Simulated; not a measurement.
# C2H7FOSSn at 8 levels of theory: results, times and hardware

C2H7FOSSn (SMILES C[O][Sn]([CH3])([F])[SH]) has 13 atoms, and is taken here as neutral and with spin multiplicity 1. A run at the CCSD(T)/def2-TZVPP level (314 basis functions) took 8.5 s, on one NVIDIA H100 GPU and 2 threads of an AMD EPYC 7R13 (Zen 3). Every run below took under a minute.

Neighbour distances include: Sn–S 2.37 Å, Sn–F 1.93 Å, Sn–O 1.95 Å, Sn–C 2.12 Å. Single points, computed with an electronic-structure code. Settings: core potential. Each run used one NVIDIA H100 GPU and 2 threads of an AMD EPYC 7R13 (Zen 3).

| Method | Basis | Energy (hartree) | Correlation energy (hartree) | HOMO–LUMO gap (eV) | Dipole (D) | Wall time | Notes |
| --- | --- | --- | --- | --- | --- | --- | --- |
| PBE-D4 | def2-TZVPP (314 functions) | −867.73163 | – | 4.29 | 2.53 | 3.9 s | also forces |
| r²SCAN-D4 | def2-TZVPP (314 functions) | −868.11429 | – | 4.90 | 2.60 | 6.5 s | also forces |
| PBE0-D4 | def2-TZVPP (314 functions) | −867.78306 | – | 6.74 | – | 6.0 s |  |
| ωB97M-V | def2-TZVPP (314 functions) | −868.01815 | – | 10.91 | 2.60 | 11 s | also forces |
| ωB97X-V | def2-TZVPP (314 functions) | −868.02488 | – | 11.27 | – | 7.5 s |  |
| B2PLYP | def2-TZVPP (314 functions) | −867.67092 | – | – | – | 6.5 s | 13 frozen orbitals |
| MP2 | def2-QZVPP (590 functions) | −866.85803 | −1.64042 | – | – | 6.0 s | 13 frozen orbitals |
| CCSD(T) | def2-TZVPP (314 functions) | −866.61934 | −1.42845 | – | – | 8.5 s | 13 frozen orbitals |

No ratio to PBE-D4/def2-TZVPP is drawn for the higher levels, because of different settings or a GPU on a shared host.

The CCSD(T)/def2-TZVPP run was launched with `dft run in.yaml --threads 2 --pin off --events-out ev --progress --plain --max-ram 22528MiB --backend cuda --devices 0, --max-vram 18GiB`.

Times are wall-clock times, each measured once on a host shared with other jobs, which makes it rough. Other jobs may have used the GPU too. The times of the program are those of a development build of December 2026. Unless noted, its times include a search for a lower state from other starts. Results belong to these settings; their convergence is not shown here.
